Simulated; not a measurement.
# How long does RPA@PBE take for Pd3O3?

Pd3O3 has 6 atoms, and is taken here with a charge of −1 and with spin multiplicity 2. A run at the RPA@PBE/def2-TZVPD level (240 basis functions) took 27 s, on 4 threads of an Intel Xeon at 2.5 GHz, building on an earlier run.

Neighbour distances: Pd–Pd 2.58 to 2.70 Å, Pd–O 1.81 to 1.91 Å. Single points, computed with an electronic-structure code. Settings: unrestricted; no search from other starts. Each run used 4 threads of an Intel Xeon at 2.5 GHz.

| Method | Basis | Energy (hartree) | Correlation energy (hartree) | Wall time | Notes |
| --- | --- | --- | --- | --- | --- |
| PBE-D4 | def2-TZVPD (240 functions) | −609.40470 | – | 14 s | core potential; started from an earlier run; also forces |
| r²SCAN-D4 | def2-TZVPD (240 functions) | −609.56657 | – | 24 s | core potential; started from an earlier run |
| HF | STO-3G (96 functions) | −14889.52643 | – | 50 s |  |
| BHLYP-D4 | def2-TZVPD (240 functions) | −608.96263 | – | 82 s | core potential; started from an earlier run |
| HSE06-D4 | def2-TZVPD (240 functions) | −609.19592 | – | 61 s | core potential; started from an earlier run |
| PBE0-D4 | def2-TZVPD (240 functions) | −609.20596 | – | 60 s | core potential; started from an earlier run |
| PBE-QIDH | def2-TZVPD (240 functions) | −608.74895 | – | 67 s | 3 frozen orbitals; core potential; started from an earlier run |
| MP2 | def2-TZVPD (240 functions) | −607.78719 | −2.07907 | 59 s | 3 frozen orbitals; core potential; started from an earlier run |
| RPA@PBE | def2-TZVPD (240 functions) | −608.67514 | −3.31769 | 27 s | 3 frozen orbitals; core potential; started from an earlier run |

No ratio to PBE-D4/def2-TZVPD is drawn for the higher levels, since the runs differ in settings. The highest filled level lies above zero in at least one run, where the extra charge is then held only by the finite basis. ⟨S²⟩ of the unrestricted determinant reaches 3.95, against 0.75 for a pure spin state.

The RPA@PBE/def2-TZVPD run was launched with `dft run in.yaml --threads 4 --pin off --events-out ev --progress --plain --max-ram 4787MiB`.

Times are wall-clock times, each measured once on a host shared with other jobs, which makes it rough. The program was a development build of December 2026, and later builds may differ in speed. The results hold for the settings shown, and need not be converged.
